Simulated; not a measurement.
Timings for Ge5: PBE, CCSD(T) and more

Ge5 has 5 atoms, and is taken here as neutral and with spin multiplicity 1. A run at the CCSD(T)/def2-SVP level (160 basis functions) took 28 s, on 4 threads of an Intel Xeon Platinum 8488C (Sapphire Rapids), building on an earlier run. Every run below took under a minute.

Neighbour distances: Ge–Ge 2.47 Å. Single points, computed with an electronic-structure code. Settings: no search from other starts. Hardware for each run: 4 threads of an Intel Xeon Platinum 8488C (Sapphire Rapids).

Method        Basis                      Energy (hartree)  Correlation energy (hartree)  HOMO–LUMO gap (eV)  Wall time  Notes
PBE-D4        def2-TZVP (240 functions)  −10383.57728      –                             2.03                2.0 s      started from an earlier run
B97M-V        def2-TZVP (240 functions)  −10383.13325      –                             2.18                9.5 s      started from an earlier run
r²SCAN-D4     def2-TZVP (240 functions)  −10385.06391      –                             2.21                5.5 s      started from an earlier run; also forces
HF            STO-3G (90 functions)      −10258.70151      –                             7.62                0.65 s
CAM-B3LYP-D4  def2-TZVP (240 functions)  −10385.67380      –                             5.13                8.0 s      started from an earlier run
PBE0-D4       def2-TZVP (240 functions)  −10383.81072      –                             3.34                8.5 s      started from an earlier run
MP2           def2-TZVP (240 functions)  −10378.08122      −1.23462                      –                   10 s       45 frozen orbitals; started from an earlier run
RPA@PBE       def2-TZVP (240 functions)  −10378.49024      −1.75504                      –                   5.5 s      45 frozen orbitals; started from an earlier run
CCSD(T)       def2-SVP (160 functions)   −10376.66043      −1.13557                      –                   28 s       45 frozen orbitals; started from an earlier run

No ratio to PBE-D4/def2-TZVP is drawn for the higher levels, because of different settings or a start from an earlier run.

The CCSD(T)/def2-SVP run was launched with:
    dft run in.yaml --threads 4 --pin off --events-out ev --progress --plain --max-ram 4787MiB

Times are wall-clock times, each measured once on a host shared with other jobs, which makes it rough. The program was a development build of December 2026, and later builds may differ in speed. Results belong to these settings; their convergence is not shown here.
